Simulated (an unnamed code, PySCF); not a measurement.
# What B97 cost for MnO3Cl

MnO3Cl has 5 atoms, and is taken here with a charge of −1 and with spin multiplicity 2. A run at the B97/aug-pcseg-2 level (269 basis functions) needed 45 s in the unnamed code, on 4 threads of an Intel Xeon Platinum 8488C (Sapphire Rapids).

Neighbour distances: Mn–Cl 2.22 Å, Mn–O 1.60 to 1.63 Å. Single point, run with PySCF 2.14.0 (with in-house routines). Settings: ma-def2-SVP (111 functions); unrestricted; density fitting; continuum solvent, water; BP86-D3(BJ). Result: energy −1836.92000 hartree.

Another geometry was used too. Neighbour distances: Mn–Cl 2.11 Å, Mn–O 1.49 to 1.55 Å. The geometry need not be a minimum. Single point, computed with the unnamed code. Settings: aug-pcseg-2 (269 functions); unrestricted. B97 took 45 s on 4 threads of an Intel Xeon Platinum 8488C (Sapphire Rapids). Result: energy −1836.85303 hartree.

The B97/aug-pcseg-2 run was launched with `dft run in.yaml --threads 4 --pin off --events-out ev --progress --plain --max-ram 10444MiB`.

Times are wall-clock times, each measured once on a host shared with other jobs, which makes it rough. The unnamed code was a development build of December 2026, and later builds may differ in speed. Unless noted, its times include a search for a lower state from other starts. Results belong to these settings; their convergence is not shown here.
